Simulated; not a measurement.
# Si2HS at 6 levels of theory: results, times and hardware

Si2HS has 4 atoms, and is taken here with a charge of −1 and with spin multiplicity 1. A run at the CCSD(T)/def2-TZVPPD level (164 basis functions) finished in 16 s, on 2 threads of an Intel Xeon Platinum 8259CL (Cascade Lake).

Neighbour distances: Si–S 2.29 to 2.66 Å, Si–Si 2.19 Å, S–H 1.41 Å. Single points, computed with an electronic-structure code. Settings: def2-TZVPPD (164 functions). Each run used 2 threads of an Intel Xeon Platinum 8259CL (Cascade Lake).

| Method | Energy (hartree) | Correlation energy (hartree) | HOMO–LUMO gap (eV) | Wall time | Notes |
| --- | --- | --- | --- | --- | --- |
| PBE-D4 | −977.34744 | – | – | 2.0 s |  |
| r²SCAN-D4 | −977.71559 | – | – | 3.1 s |  |
| B3LYP-D4 | −977.85948 | – | – | 3.0 s |  |
| PBE0-D4 | −977.42041 | – | 2.73 | 2.8 s |  |
| ωB97M-V | −977.73480 | – | – | 7.5 s |  |
| CCSD(T) | −976.42886 | −0.47782 | – | 16 s | 15 frozen orbitals |

On like hardware and at like settings, r²SCAN-D4 took about 1.5 times as long as PBE-D4, ωB97M-V about 3.7 times and CCSD(T) about 8.0 times.

The CCSD(T) run was launched with `dft run in.yaml --threads 2 --pin off --events-out ev --progress --plain --max-ram 4352MiB`.

Each time is the wall time of a single run on a shared host, where other jobs can slow it. The program was a development build of December 2026, and later builds may differ in speed. Unless noted, its times include a search for a lower state from other starts. Results belong to these settings; their convergence is not shown here.
